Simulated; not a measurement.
# What HF and r²SCAN cost for CuSiH2SF

CuSiH2SF has 6 atoms, and is taken here with a charge of +1 and with spin multiplicity 2. A run at the r²SCAN-D4/def2-SVP level (91 basis functions) finished in 5.4 s, on 2 threads of an Arm Neoverse V1.

Neighbour distances include: Cu–S 2.41 Å, Cu–F 2.14 Å, Si–S 2.28 Å, Si–F 1.69 Å. Single points, computed with an electronic-structure code. Settings: unrestricted. Hardware for each run: 2 threads of an Arm Neoverse V1.

| Method | Basis | Energy (hartree) | Wall time | Notes |
| --- | --- | --- | --- | --- |
| r²SCAN-D4 | def2-SVP (91 functions) | −2428.35527 | 5.4 s | no search from other starts |
| HF | STO-3G (43 functions) | −2398.33158 | 7.8 s |  |

No cost ratio is given, since the runs differ in settings. ⟨S²⟩ of the unrestricted determinant reaches 1.76, against 0.75 for a pure spin state.

The r²SCAN-D4/def2-SVP run was launched with `dft run input.yaml --threads 2 --pin off --max-ram 4350MiB --events-out events.jsonl --progress --plain --runs-dir runs`.

Each time is the wall time of a single run on a shared host, where other jobs can slow it. The times of the program are those of a development build of December 2026. Unless noted, its times include a search for a lower state from other starts. The results hold for the settings shown, and need not be converged.
